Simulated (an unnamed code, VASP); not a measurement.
# What PBE and HSE06 cost for ZrIn14O24

The system is a supercell of composition ZrIn14O24 with a charge of −2 per cell. A run at the HSE06 level (39 atoms, 1×1×1 shifted k mesh) finished in 47 s in the unnamed code, on 8 threads of an Intel Xeon Platinum 8259CL (Cascade Lake). Every run below took under ten minutes.

Cell: 39 atoms, edges of 8.910 Å, angles of 109.5°, 13.96 Å³ per atom. Single points with forces, computed with the unnamed code. Settings: no spin polarisation. Each run used 8 threads of an Intel Xeon Platinum 8259CL (Cascade Lake).

| Method | Basis | k mesh | Gap (eV) | Largest force (eV/Å) | Wall time |
| --- | --- | --- | --- | --- | --- |
| PBE | PAW (an earlier set), 420 eV | 2×2×2 shifted | 2.14 | 0.040 | 10 s |
| r²SCAN | PAW (an earlier set), 500 eV | 1×1×1 shifted | 3.70 | 0.366 | 8.4 s |
| HSE06 | PAW (an earlier set), 420 eV | 1×1×1 shifted | 4.75 | 0.570 | 47 s |

No ratio to PBE is drawn for r²SCAN or HSE06, since the runs differ in settings.

Cell: 39 atoms, edges of 8.910 Å, angles of 109.5°, 13.96 Å³ per atom. Its atoms' positions may differ from those above. Single points with forces and stress, run with VASP 6.6.1. Settings: plane waves to 520 eV with PAW (In_d, O, Zr_sv); a 1×1×1 k mesh; no spin polarisation.

| Method | Largest force (eV/Å) | Notes |
| --- | --- | --- |
| PBE | 0.048 | also fields on a grid |
| PBE0 | 0.542 | PRECFOCK = Fast |

The HSE06 run was launched with `dft run input.yaml --threads 8 --pin off --max-ram 18841MiB --backend cpu --events-out ev --progress --plain --runs-dir out`.

Times are wall-clock times, each measured once on a shared host, where other jobs can slow it. The unnamed code was a development build of December 2026, and later builds may differ in speed. Gaps lie between the cell's highest filled and lowest empty level on the k mesh. The 1×1×1 mesh is coarse, and a denser one would cost more. The results hold for the settings shown, and need not be converged.
